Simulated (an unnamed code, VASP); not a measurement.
# AuHgCl3: PBEsol and r²SCAN

The system is a crystal of composition AuHgCl3. A relaxation of cell and atoms at the r²SCAN+rVV10 level (10 atoms, 4×4×4 k mesh) took 2.2 min in the unnamed code, on 2 threads of an AMD EPYC 7R13 (Zen 3).

Starting cell: 10 atoms, space group R-3, edges of 7.258 Å, angles of 56.1°, 24.61 Å³ per atom. Relaxation of cell and atoms, computed with the unnamed code. Settings: plane waves to 500 eV with PAW; a 4×4×4 k mesh; no spin polarisation. r²SCAN+rVV10 took 2.2 min on 2 threads of an AMD EPYC 7R13 (Zen 3). Result: relaxed volume 23.90 Å³/atom, gap 1.05 eV.

The cell is the same as at the start above. Single point with forces and stress, run with VASP 6.6.1. Settings: plane waves to 500 eV with PAW (Au, Cl, Hg); a 4×4×4 k mesh; no spin polarisation; PBEsol, with 1 MPI rank on an Intel Xeon. Result: gap 0.66 eV, pressure 0.1 GPa, largest force 0.043 eV/Å.

The r²SCAN+rVV10 run was launched with `dft run input.yaml --threads 2 --pin off --max-ram 29491MiB --backend cpu --events-out ev --progress --plain --runs-dir out`.

Each time is the wall time of a single run on a shared host, where other jobs can slow it. The unnamed code was a development build of December 2026, and later builds may differ in speed. Gaps are read on the k mesh, which can miss the band edges. Results belong to these settings; their convergence is not shown here.
